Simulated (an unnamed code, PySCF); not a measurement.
What BLYP and CCSD(T) cost for C5H4ClN

C5H4ClN (SMILES Clc1ccccn1) has 11 atoms, and is taken here as neutral and with spin multiplicity 1. A run at the CCSD(T)/def2-TZVPP level (284 basis functions) finished in 9.9 min in the unnamed code, on 4 threads of an Arm Neoverse N1.

Neighbour distances: C–Cl 1.73 Å, C–N 1.31 to 1.33 Å, C–C 1.38 to 1.39 Å, C–H 1.08 to 1.09 Å. Single points, run with the unnamed code. Each run used 4 threads of an Arm Neoverse N1.

Method        Basis                       Energy (hartree)  Correlation energy (hartree)  HOMO–LUMO gap (eV)  Dipole (D)  Wall time  Notes
BLYP-D4       def2-TZVPP (284 functions)  −707.92554        –                             4.40                –           4.8 s
revPBE-D4     def2-TZVPP (284 functions)  −707.88112        –                             4.39                –           4.8 s
B97M-V        def2-TZVPP (284 functions)  −707.87754        –                             4.85                –           21 s
r²SCAN-D4     def2-TZVPP (284 functions)  −707.82443        –                             4.77                3.22        11 s       also forces
CAM-B3LYP-D4  def2-TZVPP (284 functions)  −707.88221        –                             8.70                –           8.5 s
HSE06-D4      def2-TZVPP (284 functions)  −707.53637        –                             5.61                –           8.0 s
PBE0-D4       def2-TZVPP (284 functions)  −707.55804        –                             6.38                –           7.5 s
PBE-QIDH      def2-TZVPP (284 functions)  −707.42032        –                             –                   –           16 s       11 frozen orbitals
MP2           def2-QZVPP (532 functions)  −706.98422        −1.24654                      –                   –           71 s       11 frozen orbitals
RPA@PBE       def2-TZVPP (284 functions)  −707.47521        −1.82650                      –                   –           14 s       11 frozen orbitals
CCSD(T)       def2-TZVPP (284 functions)  −706.96796        −1.25310                      –                   –           9.9 min    11 frozen orbitals

At the same numerical settings on the same kind of machine, PBE-QIDH/def2-TZVPP took about 3.2 times as long as BLYP-D4/def2-TZVPP, RPA@PBE/def2-TZVPP about 2.8 times and CCSD(T)/def2-TZVPP about 120 times. No ratio to BLYP-D4/def2-TZVPP is drawn for r²SCAN-D4/def2-TZVPP or MP2/def2-QZVPP, since the runs differ in settings.

Neighbour distances: C–Cl 1.73 Å, C–N 1.31 to 1.33 Å, C–C 1.38 to 1.39 Å, C–H 1.08 to 1.09 Å. NMR calculations, computed with PySCF 2.14.0 (with in-house routines). Settings: pcSseg-2 (315 functions); density fitting. Each one ran with 1 thread of an AMD EPYC 7R43 (Zen 3).

Method   Mean C shielding (ppm)  Mean H shielding (ppm)  HOMO–LUMO gap (eV)
KT3      46.5                    24.10                   4.50
ωB97X-D  36.5                    23.76                   9.89

The CCSD(T)/def2-TZVPP run was launched with:
    dft run in.yaml --threads 4 --pin off --events-out ev --progress --plain --max-ram 10444MiB

Each time is the wall time of a single run on a host shared with other jobs, which makes it rough. The unnamed code was a development build of December 2026, and later builds may differ in speed. Unless noted, its times include a search for a lower state from other starts. Results belong to these settings; their convergence is not shown here.
